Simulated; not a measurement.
# SnSi4H12 at 3 levels of theory: results, times and hardware

SnSi4H12 has 17 atoms, and is taken here as neutral and with spin multiplicity 3, which need not be its ground state. A run at the PBE0-D4/def2-TZVP level (270 basis functions) finished in 66 s, on 2 threads of an AMD EPYC 7R13 (Zen 3). Every run below took under five minutes.

Neighbour distances: Sn–Si 2.59 Å, Si–H 1.49 Å. Single points, computed with an electronic-structure code. Settings: def2-TZVP (270 functions); unrestricted; no search from other starts; core potential. Each run used 2 threads of an AMD EPYC 7R13 (Zen 3).
- PBE-D4 (started from an earlier run): 29 s; energy −1378.72871 hartree
- r²SCAN-D4 (started from an earlier run): 34 s; energy −1379.30734 hartree
- PBE0-D4: 66 s; energy −1378.85589 hartree

No ratio to PBE-D4 is drawn for r²SCAN-D4 or PBE0-D4, because of different settings or a start from an earlier run.

The PBE0-D4 run was launched with `dft run in.yaml --threads 2 --pin off --events-out ev --progress --plain --max-ram 31744MiB --backend cpu`.

Each time is the wall time of a single run on a shared host, where other jobs can slow it. The program was a development build of December 2026, and later builds may differ in speed. Results belong to these settings; their convergence is not shown here.
